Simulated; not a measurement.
C10H20CrN2O4 at 8 levels of theory: results, times and hardware

C10H20CrN2O4 has 37 atoms, and is taken here with a charge of +1 and with spin multiplicity 4, which need not be its ground state. A run at the RPA@PBE/def2-SVP level (355 basis functions) finished in 6.0 s, on one NVIDIA H100 GPU and 2 threads of an AMD EPYC 7R13 (Zen 3), building on an earlier run.

Neighbour distances include: Cr–O 1.95 Å, Cr–N 2.09 Å, C–O 1.29 Å, C–C 1.41 to 1.50 Å. Single points, run with an electronic-structure code. Settings: unrestricted; no search from other starts. Each one ran with one NVIDIA H100 GPU and 2 threads of an AMD EPYC 7R13 (Zen 3).

Method     Basis                      Energy (hartree)  Correlation energy (hartree)  Wall time  Notes
PBE-D4     def2-SVP (355 functions)   −1846.14210       –                             4.1 s      started from an earlier run
r²SCAN-D4  def2-TZVP (661 functions)  −1847.90494       –                             6.0 s      density fitting; started from an earlier run
HF         6-31G (211 functions)      −1841.64204       –                             2.2 s
B3LYP-D4   6-31G (211 functions)      −1847.80458       –                             3.9 s
PBE0-D4    def2-SVP (355 functions)   −1846.19467       –                             4.6 s      started from an earlier run
B2PLYP     def2-TZVP (661 functions)  −1847.47163       –                             21 s       21 frozen orbitals; density fitting; started from an earlier run; also forces
MP2        def2-SVP (355 functions)   −1843.99626       −2.69970                      4.7 s      21 frozen orbitals; started from an earlier run
RPA@PBE    def2-SVP (355 functions)   −1845.39257       −4.35967                      6.0 s      21 frozen orbitals; started from an earlier run

No ratio to PBE-D4/def2-SVP is drawn for the higher levels, because of different settings or a start from an earlier run.

The RPA@PBE/def2-SVP run was launched with:
    dft run in.yaml --threads 2 --pin off --events-out ev --progress --plain --max-ram 22528MiB --backend cuda --devices 0, --max-vram 18GiB

Each time is the wall time of a single run on a host shared with other jobs, which makes it rough. Other jobs may have used the GPU too. The program was a development build of December 2026, and later builds may differ in speed. Results belong to these settings; their convergence is not shown here.
